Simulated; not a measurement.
C2H3Cl2Ga: results and run times by method

C2H3Cl2Ga (SMILES [Cl][GaH-]1[CH+][CH-][Cl+]1) has 8 atoms, and is taken here as neutral and with spin multiplicity 1. A run at the r²SCAN-D4/def2-SVP level (111 basis functions) finished in 2.4 s, on 2 threads of an Arm Neoverse V1. Every run below took under ten seconds.

Neighbour distances include: Ga–Cl 2.08 to 2.50 Å, Ga–C 2.04 Å, C–Cl 1.75 Å, C–C 1.32 Å. Single points, run with an electronic-structure code. Each run used 2 threads of an Arm Neoverse V1.

Method     Basis                     Energy (hartree)  HOMO–LUMO gap (eV)  Wall time  Notes
r²SCAN-D4  def2-SVP (111 functions)  −2922.58668       5.58                2.4 s      no search from other starts
HF         STO-3G (49 functions)     −2886.61948       –                   0.30 s

No cost ratio is given, since the runs differ in settings.

The r²SCAN-D4/def2-SVP run was launched with:
    dft run input.yaml --threads 2 --pin off --max-ram 5220MiB --events-out events.jsonl --progress --plain --runs-dir runs

Times are wall-clock times, each measured once on a host shared with other jobs, which makes it rough. The program was a development build of December 2026, and later builds may differ in speed. Unless noted, its times include a search for a lower state from other starts. Results belong to these settings; their convergence is not shown here.
